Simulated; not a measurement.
The cost of calculations on GaAlSi2H3Cl

GaAlSi2H3Cl has 8 atoms, and is taken here as neutral and with spin multiplicity 1. A run at the r²SCAN-D4/def2-SVP level (119 basis functions) finished in 2.9 s, on 2 threads of an Intel Xeon Platinum 8259CL (Cascade Lake).

Neighbour distances include: Ga–Cl 2.49 Å, Ga–Si 2.73 Å, Al–Cl 2.21 Å, Si–Si 2.49 Å. Single points, run with an electronic-structure code. Each run used 2 threads of an Intel Xeon Platinum 8259CL (Cascade Lake).

Method     Basis                     Energy (hartree)  HOMO–LUMO gap (eV)  Wall time  Notes
r²SCAN-D4  def2-SVP (119 functions)  −3207.50674       0.76                2.9 s      no search from other starts
HF         STO-3G (57 functions)     −3167.31991       –                   4.2 s

No cost ratio is given, since the runs differ in settings.

The r²SCAN-D4/def2-SVP run was launched with:
    dft run input.yaml --threads 2 --pin off --max-ram 4350MiB --events-out events.jsonl --progress --plain --runs-dir runs

Times are wall-clock times, each measured once on a host shared with other jobs, which makes it rough. The times of the program are those of a development build of December 2026. Unless noted, its times include a search for a lower state from other starts. The results hold for the settings shown, and need not be converged.
